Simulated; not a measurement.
# C5H3BrN2 at 3 levels of theory: results, times and hardware

C5H3BrN2 (SMILES C#Cc1c[nH]c(Br)n1) has 11 atoms, and is taken here as neutral and with spin multiplicity 1. A run at the CCSD(T)/def2-SVP level (145 basis functions) took 90 s, on 2 threads of an Arm Neoverse V1. Every run below took under five minutes.

Neighbour distances include: C–Br 1.86 Å, C–N 1.30 to 1.38 Å, C–C 1.21 to 1.42 Å, N–H 1.01 Å. Single points, computed with an electronic-structure code. Each run used 2 threads of an Arm Neoverse V1.
- MP2 (def2-TZVPP, 307 functions; 16 frozen orbitals): 24 s; energy −2873.86928 hartree, correlation energy −1.43985 hartree
- CCSD(T) (def2-SVP, 145 functions; 16 frozen orbitals): 90 s; energy −2873.03488 hartree, correlation energy −1.25935 hartree

No cost ratio is given, since the runs differ in settings.

Another geometry was used too. Neighbour distances include: C–Br 1.86 Å, C–N 1.29 to 1.37 Å, C–C 1.20 to 1.41 Å, N–H 1.01 Å. Single point, computed with an electronic-structure code. Settings: def2-SVP (145 functions); no search from other starts. r²SCAN-D4 took 3.6 s on 2 threads of an Arm Neoverse V1. Result: energy −2875.20790 hartree, HOMO–LUMO gap 4.70 eV.

The CCSD(T)/def2-SVP run was launched with `dft run input.yaml --threads 2 --pin off --max-ram 5220MiB --events-out events.jsonl --progress --plain --runs-dir runs`.

Times are wall-clock times, each measured once on a host shared with other jobs, which makes it rough. The times of the program are those of a development build of December 2026. Unless noted, its times include a search for a lower state from other starts. Results belong to these settings; their convergence is not shown here.
